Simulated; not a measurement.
# The cost of calculations on C5H5FO2

C5H5FO2 (SMILES OC1=COC(F)=CC1) has 13 atoms, and is taken here as neutral and with spin multiplicity 1. A run at the CCSD(T)/def2-SVP level (137 basis functions) finished in 85 s, on 2 threads of an Intel Xeon at 2.5 GHz (Skylake/Cascade Lake).

Neighbour distances include: C–F 1.33 Å, C–O 1.35 to 1.39 Å, C–C 1.35 to 1.51 Å, O–H 0.97 Å. Single points, run with an electronic-structure code. Hardware for each run: 2 threads of an Intel Xeon at 2.5 GHz (Skylake/Cascade Lake).

| Method | Basis | Energy (hartree) | Correlation energy (hartree) | Wall time | Notes |
| --- | --- | --- | --- | --- | --- |
| MP2 | def2-TZVPP (318 functions) | −443.03691 | −1.50232 | 36 s | 8 frozen orbitals |
| CCSD(T) | def2-SVP (137 functions) | −442.29443 | −1.28216 | 85 s | 8 frozen orbitals |

No ratio is drawn from the two times, since the runs differ in settings.

Another geometry was used too. Neighbour distances include: C–F 1.34 Å, C–O 1.34 to 1.38 Å, C–C 1.32 to 1.51 Å, O–H 0.96 Å. Single point, computed with an electronic-structure code. Settings: def2-SVP (137 functions); no search from other starts. r²SCAN-D4 took 4.8 s on 2 threads of an Intel Xeon at 2.5 GHz (Skylake/Cascade Lake). Result: energy −443.21756 hartree, HOMO–LUMO gap 4.69 eV.

The CCSD(T)/def2-SVP run was launched with `dft run input.yaml --threads 2 --pin off --max-ram 5220MiB --events-out events.jsonl --progress --plain --runs-dir runs`.

Times are wall-clock times, each measured once on a shared host, where other jobs can slow it. The program was a development build of December 2026, and later builds may differ in speed. Unless noted, its times include a search for a lower state from other starts. Results belong to these settings; their convergence is not shown here.
